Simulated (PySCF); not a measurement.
# C5H9BO2: results and run times by method

C5H9BO2 (SMILES C#CB(OC)OCC) has 17 atoms, and is taken here as neutral and with spin multiplicity 1. A TDDFT calculation at the PBE0/def2-SVPD level (238 basis functions) needed 48 s in PySCF, on 1 thread of an Arm Neoverse V1. Every run below took under a minute.

Neighbour distances include: C–O 1.40 to 1.41 Å, B–O 1.35 to 1.36 Å, C–C 1.20 to 1.52 Å, B–C 1.54 Å. TDDFT calculation with polarisability and fields on a grid, computed with PySCF 2.14.0 (with in-house routines). Settings: def2-SVPD (238 functions); density fitting. PBE0 (6 singlets and 2 triplets) took 48 s on 1 thread of an Arm Neoverse V1. Result: lowest singlet excitation 5.79 eV, HOMO–LUMO gap 7.74 eV.

Neighbour distances include: C–O 1.40 to 1.41 Å, B–O 1.35 to 1.36 Å, C–C 1.20 to 1.52 Å, B–C 1.54 Å. NMR calculation, computed with PySCF 2.14.0 (with in-house routines). Settings: 6-31++G** (198 functions); density fitting; continuum solvent, acetone. revPBE took 18 s on 1 thread of an Intel Xeon 6975P-C (Granite Rapids). Result: mean C shielding 135.5 ppm, mean H shielding 28.77 ppm, HOMO–LUMO gap 5.34 eV.

Each time is the wall time of a single run on a host shared with other jobs, which makes it rough. The results hold for the settings shown, and need not be converged.
